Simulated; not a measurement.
# CuSbSe2 at 2 levels of theory: results, times and hardware

The system is a crystal of composition CuSbSe2. A run at the HSE06 level (4 atoms, 4×4×2 k mesh) needed 50 s, on 4 threads of an Arm Neoverse N1.

Cell: 4 atoms, space group P4/mmm, edges of 3.954, 3.954 and 5.607 Å, angles of 90°, 21.91 Å³ per atom. Single points with forces and stress, computed with an electronic-structure code. Settings: plane waves to 420 eV with PAW; no spin polarisation. Each run used 4 threads of an Arm Neoverse N1.
- PBEsol (4×4×4 mesh): 2.7 s; no gap, pressure −2.4 GPa
- HSE06 (4×4×2 mesh): 50 s; gap 0.10 eV, pressure −0.3 GPa

No cost ratio is given, since the runs differ in settings.

The HSE06 run was launched with `dft run input.yaml --threads 4 --pin off --max-ram 3686MiB --backend cpu --events-out ev --progress --plain --runs-dir out`.

Times are wall-clock times, each measured once on a host shared with other jobs, which makes it rough. The times of the program are those of a development build of December 2026. Gaps are read on the k mesh, which can miss the band edges. Results belong to these settings; their convergence is not shown here.
